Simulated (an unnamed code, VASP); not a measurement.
# The cost of calculations on ZrCd

The system is a crystal of composition ZrCd. A run at the r²SCAN level (2 atoms, 10×10×10 k mesh) took 4.7 s in the unnamed code, on 2 threads of an Arm Neoverse V1.

Cell: 2 atoms, space group Pm-3m, edges of 3.520 Å, angles of 90°, 21.81 Å³ per atom. Single points with forces, stress and populations, run with the unnamed code. Settings: a 10×10×10 k mesh; no spin polarisation. Each one ran with 2 threads of an Arm Neoverse V1.

| Method | Basis | Gap (eV) | Pressure (GPa) | Wall time | Notes |
| --- | --- | --- | --- | --- | --- |
| LDA | PAW, 420 eV | none | −7.3 | 1.5 s |  |
| PBEsol | PAW, 420 eV | none | −4.3 | 1.6 s |  |
| r²SCAN | PAW, 500 eV | none | −1.3 | 4.7 s | also fields on a grid |

No ratio to LDA is drawn for r²SCAN, since the runs differ in settings.

Starting cell: 2 atoms, space group Pm-3m, edges of 3.653 Å, angles of 90°, 24.36 Å³ per atom. Relaxation of cell and atoms, computed with VASP 6.6.1. Settings: plane waves to 550 eV with PAW (Cd, Zr_sv); a 6×6×6 k mesh; no spin polarisation; r²SCAN. Result: relaxed volume 21.62 Å³/atom, no gap.

The r²SCAN (unnamed code) run was launched with `dft run input.yaml --threads 2 --pin off --max-ram 2662MiB --backend cpu --events-out ev --progress --plain --runs-dir out`.

Times are wall-clock times, each measured once on a host shared with other jobs, which makes it rough. The times of the unnamed code are those of a development build of December 2026. The results hold for the settings shown, and need not be converged.
